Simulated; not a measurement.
# How long does CCSD(T) take for CH4BNaO?

CH4BNaO has 8 atoms, and is taken here as neutral and with spin multiplicity 1. A run at the CCSD(T)/def2-TZVPP level (181 basis functions) finished in 64 s, on 2 threads of an Arm Neoverse V2.

Neighbour distances include: Na–O 2.21 Å, Na–C 2.59 Å, Na–B 2.44 Å, C–O 1.24 Å. Single points, computed with an electronic-structure code. Settings: def2-TZVPP (181 functions). Each run used 2 threads of an Arm Neoverse V2.
- PBE-D4: 2.2 s; energy −302.66402 hartree
- r²SCAN-D4: 4.8 s; energy −302.84680 hartree
- B3LYP-D4: 3.4 s; energy −302.98648 hartree
- PBE0-D4: 2.7 s; energy −302.68785 hartree, HOMO–LUMO gap 5.23 eV
- ωB97M-V: 10 s; energy −302.87892 hartree
- CCSD(T) (4 frozen orbitals): 64 s; energy −302.41826 hartree, correlation energy −0.75255 hartree

At the same numerical settings on the same kind of machine, r²SCAN-D4 took about 2.2 times as long as PBE-D4, ωB97M-V about 4.5 times and CCSD(T) about 29 times.

The CCSD(T) run was launched with `dft run in.yaml --threads 2 --pin off --events-out ev --progress --plain --max-ram 4352MiB`.

Each time is the wall time of a single run on a host shared with other jobs, which makes it rough. The program was a development build of December 2026, and later builds may differ in speed. Unless noted, its times include a search for a lower state from other starts. The results hold for the settings shown, and need not be converged.
